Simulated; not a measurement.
# Timings for CH3B2F: PBE, CCSD(T) and more

CH3B2F has 7 atoms, and is taken here with a charge of +1 and with spin multiplicity 2. A run at the CCSD(T)/def2-TZVPP level (166 basis functions) took 1.9 min, on 2 threads of an Arm Neoverse V1. Every run below took under five minutes.

Neighbour distances include: B–F 1.30 Å, B–C 1.49 to 1.68 Å, B–B 1.51 Å, C–H 1.09 to 1.10 Å. Single points, computed with an electronic-structure code. Settings: unrestricted. Each run used 2 threads of an Arm Neoverse V1.

| Method | Basis | Energy (hartree) | Correlation energy (hartree) | Wall time | Notes |
| --- | --- | --- | --- | --- | --- |
| PBE-D4 | def2-TZVPP (166 functions) | −188.89447 | – | 7.0 s |  |
| r²SCAN-D4 | def2-TZVPP (166 functions) | −189.02413 | – | 26 s |  |
| B3LYP-D4 | def2-TZVPP (166 functions) | −189.13407 | – | 16 s |  |
| PBE0-D4 | def2-TZVPP (166 functions) | −188.90467 | – | 20 s |  |
| ωB97M-V | def2-TZVPP (166 functions) | −189.05056 | – | 29 s |  |
| B2PLYP | def2-TZVPP (166 functions) | −188.97581 | – | 11 s | 4 frozen orbitals |
| MP2 | def2-QZVPP (318 functions) | −188.73768 | −0.60043 | 46 s | 4 frozen orbitals |
| CCSD(T) | def2-TZVPP (166 functions) | −188.73523 | −0.60673 | 1.9 min | 4 frozen orbitals |

No ratio to PBE-D4/def2-TZVPP is drawn for the higher levels, because of different settings or searches for a lower state.

The CCSD(T)/def2-TZVPP run was launched with `dft run in.yaml --threads 2 --pin off --events-out ev --progress --plain --max-ram 4352MiB`.

Times are wall-clock times, each measured once on a shared host, where other jobs can slow it. The times of the program are those of a development build of December 2026. Unless noted, its times include a search for a lower state from other starts. The results hold for the settings shown, and need not be converged.
